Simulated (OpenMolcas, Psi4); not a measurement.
# SiH2OF2 at 12 levels of theory: results, times and hardware

SiH2OF2 has 6 atoms, and is taken here with a charge of +1 and with spin multiplicity 2. A run at the MP3/6-311+G** level (108 basis functions) finished in 22 s in Psi4, on 1 thread of an Intel Xeon 6975P-C (Granite Rapids).

Neighbour distances: Si–F 1.58 Å, Si–O 1.61 Å, Si–H 1.46 Å, O–H 0.96 Å. Single points, run with Psi4 1.11. Settings: 6-311+G** (108 functions); unrestricted.

| Method | Energy (hartree) | Correlation energy (hartree) | Wall time | Hardware | Notes |
| --- | --- | --- | --- | --- | --- |
| BLYP | −565.38859 | – | 48 s | 1 thread, Intel Xeon 6975P-C (Granite Rapids) |  |
| TPSS | −565.44489 | – | 2.1 min | 1 thread, Intel Xeon 6975P-C (Granite Rapids) | also forces |
| r²SCAN | −565.25714 | – | 3.1 min | 1 thread, Intel Xeon Platinum 8488C (Sapphire Rapids) | also forces |
| HF | −563.60610 | – | 13 s | 1 thread, Intel Xeon Platinum 8488C (Sapphire Rapids) |  |
| HSE06 | −565.03503 | – | 59 s | 1 thread, Intel Xeon 6975P-C (Granite Rapids) | also forces |
| PBE0 | −564.99292 | – | 49 s | 1 thread, Intel Xeon Platinum 8488C (Sapphire Rapids) | also forces |
| ωB97M-V | −565.27251 | – | 5.1 min | 1 thread, Intel Xeon Platinum 8488C (Sapphire Rapids) |  |
| DSD-PBEP86 | −564.64694 | – | 24 s | 1 thread, Intel Xeon 6975P-C (Granite Rapids) | 8 frozen orbitals; density fitting for correlation |
| MP2 | −564.31028 | −0.70418 | 28 s | 1 thread, Intel Xeon Platinum 8488C (Sapphire Rapids) | 8 frozen orbitals |
| MP3 | −564.29577 | −0.68967 | 22 s | 1 thread, Intel Xeon 6975P-C (Granite Rapids) | 8 frozen orbitals |

No ratio to BLYP is drawn for the higher levels, since the runs differ in hardware or settings.

The geometry is the same as above. Single points, computed with OpenMolcas 26.06. Settings: 6-311+G** (108 functions); unrestricted. Hardware for each run: 1 thread of an Intel Xeon Platinum 8259CL (Cascade Lake).

| Method | Energy (hartree) |
| --- | --- |
| PBE | −564.98372 |
| r²SCAN | −565.25717 |
| HF | −563.66461 |
| B3LYP | −565.41245 |

The MP3 run was launched with `python run.py`.

Each time is the wall time of a single run on a host shared with other jobs, which makes it rough. The results hold for the settings shown, and need not be converged.
